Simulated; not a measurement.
The cost of calculations on CH6AlN

CH6AlN has 9 atoms, and is taken here as neutral and with spin multiplicity 1. A run at the CCSD(T)/def2-TZVPP level (188 basis functions) finished in 29 s, on 2 threads of an Intel Xeon Platinum 8488C (Sapphire Rapids).

Neighbour distances include: Al–N 2.19 Å, C–N 1.47 Å, Al–H 1.68 Å, N–H 1.02 Å. Single points, run with an electronic-structure code. Each run used 2 threads of an Intel Xeon Platinum 8488C (Sapphire Rapids).

Method     Basis                       Energy (hartree)  Correlation energy (hartree)  HOMO–LUMO gap (eV)  Wall time  Notes
BLYP-D4    def2-TZVPP (188 functions)  −338.87113        –                             –                   1.6 s
PBE-D4     def2-TZVPP (188 functions)  −338.63909        –                             –                   1.4 s
B97M-V     def2-TZVPP (188 functions)  −338.83622        –                             –                   5.5 s
r²SCAN-D4  def2-TZVPP (188 functions)  −338.81019        –                             –                   2.4 s
HF         STO-3G (25 functions)       −333.54075        –                             –                   0.10 s
B3LYP-D4   def2-TZVPP (188 functions)  −338.94235        –                             –                   2.1 s
PBE0-D4    def2-TZVPP (188 functions)  −338.67355        –                             3.57                2.2 s
ωB97M-V    def2-TZVPP (188 functions)  −338.82962        –                             –                   6.0 s
PBE-QIDH   def2-TZVPP (188 functions)  −338.56567        –                             –                   4.2 s      7 frozen orbitals
MP2        def2-QZVPP (364 functions)  −338.25230        −0.50719                      –                   22 s       7 frozen orbitals
RPA@PBE    def2-TZVPP (188 functions)  −338.53644        −0.83506                      –                   4.0 s      7 frozen orbitals
CCSD(T)    def2-TZVPP (188 functions)  −338.26883        −0.53523                      –                   29 s       7 frozen orbitals

On like hardware and at like settings, PBE-QIDH/def2-TZVPP took about 3.1 times as long as PBE-D4/def2-TZVPP, RPA@PBE/def2-TZVPP about 2.9 times and CCSD(T)/def2-TZVPP about 21 times. No ratio to PBE-D4/def2-TZVPP is drawn for MP2/def2-QZVPP, since the runs differ in settings.

The CCSD(T)/def2-TZVPP run was launched with:
    dft run in.yaml --threads 2 --pin off --events-out ev --progress --plain --max-ram 4352MiB

Times are wall-clock times, each measured once on a shared host, where other jobs can slow it. The times of the program are those of a development build of December 2026. Unless noted, its times include a search for a lower state from other starts. The results hold for the settings shown, and need not be converged.
